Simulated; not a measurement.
# The cost of calculations on C3H7NO

C3H7NO (SMILES C=NC(C)O) has 12 atoms, and is taken here as neutral and with spin multiplicity 1. A run at the CCSD(T)/def2-TZVPP level (253 basis functions) needed 2.4 min, on 4 threads of an Arm Neoverse V2.

Neighbour distances include: C–O 1.40 Å, C–N 1.26 to 1.45 Å, C–C 1.52 Å, O–H 0.96 Å. Single points, computed with an electronic-structure code. Each run used 4 threads of an Arm Neoverse V2.

| Method | Basis | Energy (hartree) | Correlation energy (hartree) | HOMO–LUMO gap (eV) | Dipole (D) | Wall time | Notes |
| --- | --- | --- | --- | --- | --- | --- | --- |
| PBE-D4 | def2-TZVPP (253 functions) | −248.28093 | – | 4.51 | 1.51 | 1.9 s | also forces |
| r²SCAN-D4 | def2-TZVPP (253 functions) | −248.43920 | – | 5.04 | 1.59 | 3.5 s | also forces |
| B3LYP-D4 | def2-TZVPP (253 functions) | −248.59922 | – | 6.63 | 1.67 | 3.1 s | also forces |
| PBE0-D4 | def2-TZVPP (253 functions) | −248.29631 | – | 7.12 | – | 2.0 s |  |
| ωB97X-V | def2-TZVPP (253 functions) | −248.50263 | – | 11.92 | – | 6.0 s |  |
| B2PLYP | def2-TZVPP (253 functions) | −248.37838 | – | – | – | 4.3 s | 5 frozen orbitals |
| MP2 | def2-QZVPP (495 functions) | −248.09025 | −1.01471 | – | – | 21 s | 5 frozen orbitals |
| CCSD(T) | def2-TZVPP (253 functions) | −248.08813 | −1.02419 | – | – | 2.4 min | 5 frozen orbitals |

On like hardware and at like settings, r²SCAN-D4/def2-TZVPP took about 1.8 times as long as PBE-D4/def2-TZVPP, and B3LYP-D4/def2-TZVPP about 1.6 times. No ratio to PBE-D4/def2-TZVPP is drawn for the other higher levels, since the runs differ in settings.

The CCSD(T)/def2-TZVPP run was launched with `dft run in.yaml --threads 4 --pin off --events-out ev --progress --plain --max-ram 10444MiB`.

Each time is the wall time of a single run on a shared host, where other jobs can slow it. The program was a development build of December 2026, and later builds may differ in speed. Unless noted, its times include a search for a lower state from other starts. Results belong to these settings; their convergence is not shown here.
